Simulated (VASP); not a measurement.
The cost of calculations on LaBi

The system is a crystal of composition LaBi. A relaxation of cell and atoms at the r²SCAN level (2 atoms, 10×10×12 k mesh) needed 52 min in VASP, with 1 MPI rank on an Intel Xeon.

Starting cell: 2 atoms, space group P4/mmm, edges of 4.288, 4.288 and 3.540 Å, angles of 90°, 32.54 Å³ per atom. Relaxations of cell and atoms, computed with VASP 6.6.1. Settings: no spin polarisation. Hardware for each run: 1 MPI rank on an Intel Xeon.

Method  Basis                   k mesh    Relaxed volume (Å³/atom)  Gap (eV)  Wall time
PBE     PAW (Bi_d, La), 500 eV  14×14×16  32.47                     none      8.4 min
r²SCAN  PAW (Bi_d, La), 600 eV  10×10×12  32.40                     none      52 min

No cost ratio is given, since the runs differ in settings. The time of r²SCAN includes a first step with PBE, which took 1.7 min.

Each step of the r²SCAN run was launched with:
    mpirun -np 1 vasp_std > vasp.out

Times are wall-clock times, each measured once on a shared host, where other jobs can slow it. Results belong to these settings; their convergence is not shown here.
